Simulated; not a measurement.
# Timings for C2H8GeSi2: r²SCAN, CCSD(T) and more

C2H8GeSi2 (SMILES C#[C][GeH]([SiH3])[SiH3]) has 13 atoms, and is taken here as neutral and with spin multiplicity 1. A run at the CCSD(T)/def2-SVP level (136 basis functions) took 46 s, on 2 threads of an Intel Xeon at 2.5 GHz (Skylake/Cascade Lake). Every run below took under a minute.

Neighbour distances include: Ge–Si 2.40 Å, Ge–C 1.91 Å, C–C 1.22 Å, Ge–H 1.54 Å. Single points, computed with an electronic-structure code. Hardware for each run: 2 threads of an Intel Xeon at 2.5 GHz (Skylake/Cascade Lake).

| Method | Basis | Energy (hartree) | Correlation energy (hartree) | Wall time | Notes |
| --- | --- | --- | --- | --- | --- |
| MP2 | def2-TZVPP (306 functions) | −2734.43187 | −0.81479 | 31 s | 21 frozen orbitals |
| CCSD(T) | def2-SVP (136 functions) | −2733.82906 | −0.77072 | 46 s | 21 frozen orbitals |

No cost ratio is given, since the runs differ in settings.

Another geometry was used too. Neighbour distances include: Ge–Si 2.35 Å, Ge–C 1.91 Å, C–C 1.20 Å, Ge–H 1.53 Å. Single point, computed with an electronic-structure code. Settings: def2-SVP (136 functions); no search from other starts. r²SCAN-D4 took 6.4 s on 2 threads of an Intel Xeon at 2.5 GHz (Skylake/Cascade Lake). Result: energy −2736.32358 hartree, HOMO–LUMO gap 5.81 eV.

The CCSD(T)/def2-SVP run was launched with `dft run input.yaml --threads 2 --pin off --max-ram 5220MiB --events-out events.jsonl --progress --plain --runs-dir runs`.

Times are wall-clock times, each measured once on a shared host, where other jobs can slow it. The times of the program are those of a development build of December 2026. Unless noted, its times include a search for a lower state from other starts. The results hold for the settings shown, and need not be converged.
